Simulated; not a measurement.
# What HF and r²SCAN cost for CClInO

CClInO has 4 atoms, and is taken here with a charge of −1 and with spin multiplicity 2. A run at the r²SCAN-D4/def2-SVPD level (102 basis functions) needed 4.5 s, on 2 threads of an Intel Xeon Platinum 8259CL (Cascade Lake). Every run below took under ten seconds.

Neighbour distances: In–Cl 3.00 Å, In–O 1.84 Å, In–C 2.31 Å, C–Cl 1.74 Å. Single points, computed with an electronic-structure code. Settings: unrestricted. Each one ran with 2 threads of an Intel Xeon Platinum 8259CL (Cascade Lake).

| Method | Basis | Energy (hartree) | Wall time | Notes |
| --- | --- | --- | --- | --- |
| r²SCAN-D4 | def2-SVPD (102 functions) | −763.32885 | 4.5 s | no search from other starts; core potential |
| HF | STO-3G (46 functions) | −6248.41016 | 9.6 s |  |

No ratio is drawn from the two times, since the runs differ in settings. ⟨S²⟩ of the unrestricted determinant reaches 2.15, against 0.75 for a pure spin state.

The r²SCAN-D4/def2-SVPD run was launched with `dft run input.yaml --threads 2 --pin off --max-ram 4350MiB --events-out events.jsonl --progress --plain --runs-dir runs`.

Each time is the wall time of a single run on a host shared with other jobs, which makes it rough. The times of the program are those of a development build of December 2026. Unless noted, its times include a search for a lower state from other starts. The results hold for the settings shown, and need not be converged.
